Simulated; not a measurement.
The cost of calculations on In36Se36O

The system is a supercell of composition In36Se36O. A run at the HSE06 level (73 atoms, 1×1×1 shifted k mesh) needed 93 s, on one NVIDIA H100 GPU and 4 threads of an AMD EPYC 7R13 (Zen 3). Every run below took under five minutes.

Cell: 73 atoms, edges of 11.921, 11.921 and 16.895 Å, angles of 76.4°, 76.4° and 60°, 27.41 Å³ per atom. Single points with forces, computed with an electronic-structure code. Settings: a 1×1×1 shifted k mesh; no spin polarisation. Each one ran with one NVIDIA H100 GPU and 4 threads of an AMD EPYC 7R13 (Zen 3).

Method  Basis                         Gap (eV)  Largest force (eV/Å)  Wall time
r²SCAN  PAW (an earlier set), 500 eV  1.49      0.382                 8.6 s
HSE06   PAW (an earlier set), 420 eV  1.84      0.680                 93 s

No ratio is drawn from the two times, since the runs differ in settings.

Times are wall-clock times, each measured once on a host shared with other jobs, which makes it rough. Other jobs may have used the GPU too. The program was a development build of December 2026, and later builds may differ in speed. Gaps lie between the cell's highest filled and lowest empty level on the k mesh. The results hold for the settings shown, and need not be converged.
